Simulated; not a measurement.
The cost of calculations on C2H4AlNZn

C2H4AlNZn (SMILES [CH3][Al]1[N]=[CH][Zn]1) has 9 atoms, and is taken here as neutral and with spin multiplicity 1. A run at the CCSD(T)/def2-TZVPP level (255 basis functions) finished in 3.2 min, on 4 threads of an Arm Neoverse V2. Every run below took under five minutes.

Neighbour distances include: Zn–Al 2.54 Å, Zn–C 2.10 Å, Al–N 1.89 Å, Al–C 1.95 Å. Single points, run with an electronic-structure code. Each one ran with 4 threads of an Arm Neoverse V2.

Method     Basis                       Energy (hartree)  Correlation energy (hartree)  HOMO–LUMO gap (eV)  Dipole (D)  Wall time  Notes
LDA        def2-TZVPP (255 functions)  −2150.10534       –                             2.14                –           1.6 s
revPBE-D4  def2-TZVPP (255 functions)  −2155.03438       –                             2.25                –           2.7 s
B97M-V     def2-TZVPP (255 functions)  −2154.79851       –                             2.43                –           12 s
r²SCAN-D4  def2-TZVPP (255 functions)  −2155.10015       –                             2.53                0.52        6.5 s      also forces
HSE06-D4   def2-TZVPP (255 functions)  −2154.68123       –                             3.06                –           4.5 s
PBE0-D4    def2-TZVPP (255 functions)  −2154.69602       –                             3.79                –           4.3 s
ωB97X-V    def2-TZVPP (255 functions)  −2154.95186       –                             7.45                –           10 s
PBE-QIDH   def2-TZVPP (255 functions)  −2154.32583       –                             –                   –           9.5 s      17 frozen orbitals
MP2        def2-QZVPP (461 functions)  −2153.47525       −1.19125                      –                   –           36 s       17 frozen orbitals
RPA@PBE    def2-TZVPP (255 functions)  −2153.78316       −1.63628                      –                   –           6.5 s      17 frozen orbitals
CCSD(T)    def2-TZVPP (255 functions)  −2153.37313       −1.14271                      –                   –           3.2 min    17 frozen orbitals

At the same numerical settings on the same kind of machine, PBE-QIDH/def2-TZVPP took about 5.8 times as long as LDA/def2-TZVPP, RPA@PBE/def2-TZVPP about 3.9 times and CCSD(T)/def2-TZVPP about 120 times. No ratio to LDA/def2-TZVPP is drawn for r²SCAN-D4/def2-TZVPP or MP2/def2-QZVPP, since the runs differ in settings.

The CCSD(T)/def2-TZVPP run was launched with:
    dft run in.yaml --threads 4 --pin off --events-out ev --progress --plain --max-ram 10444MiB

Each time is the wall time of a single run on a shared host, where other jobs can slow it. The program was a development build of December 2026, and later builds may differ in speed. Unless noted, its times include a search for a lower state from other starts. The results hold for the settings shown, and need not be converged.
